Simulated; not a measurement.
# The cost of calculations on C3H6BF3Si

C3H6BF3Si (SMILES CC(=C[SiH2]F)B(F)F) has 14 atoms, and is taken here as neutral and with spin multiplicity 1. A run at the CCSD(T)/def2-SVP level (146 basis functions) took 38 s, on 4 threads of an Arm Neoverse V2.

Neighbour distances include: Si–F 1.64 Å, Si–C 1.88 Å, B–F 1.32 to 1.33 Å, C–C 1.35 to 1.51 Å. Single points, computed with an electronic-structure code. Hardware for each run: 4 threads of an Arm Neoverse V2.

| Method | Basis | Energy (hartree) | Correlation energy (hartree) | Wall time | Notes |
| --- | --- | --- | --- | --- | --- |
| MP2 | def2-TZVPP (343 functions) | −730.86862 | −1.44640 | 9.9 s | 12 frozen orbitals |
| CCSD(T) | def2-SVP (146 functions) | −729.99359 | −1.21306 | 38 s | 12 frozen orbitals |

No ratio is drawn from the two times, since the runs differ in settings.

Another geometry was used too. Neighbour distances include: Si–F 1.62 Å, Si–C 1.88 Å, B–F 1.32 Å, C–C 1.34 to 1.51 Å. Single point, computed with an electronic-structure code. Settings: def2-SVP (146 functions); no search from other starts. r²SCAN-D4 took 2.0 s on 4 threads of an Arm Neoverse V2. Result: energy −731.30372 hartree.

The CCSD(T)/def2-SVP run was launched with `dft run input.yaml --threads 4 --pin off --max-ram 7830MiB --events-out events.jsonl --progress --plain --runs-dir runs`.

Times are wall-clock times, each measured once on a host shared with other jobs, which makes it rough. The program was a development build of December 2026, and later builds may differ in speed. Unless noted, its times include a search for a lower state from other starts. The results hold for the settings shown, and need not be converged.
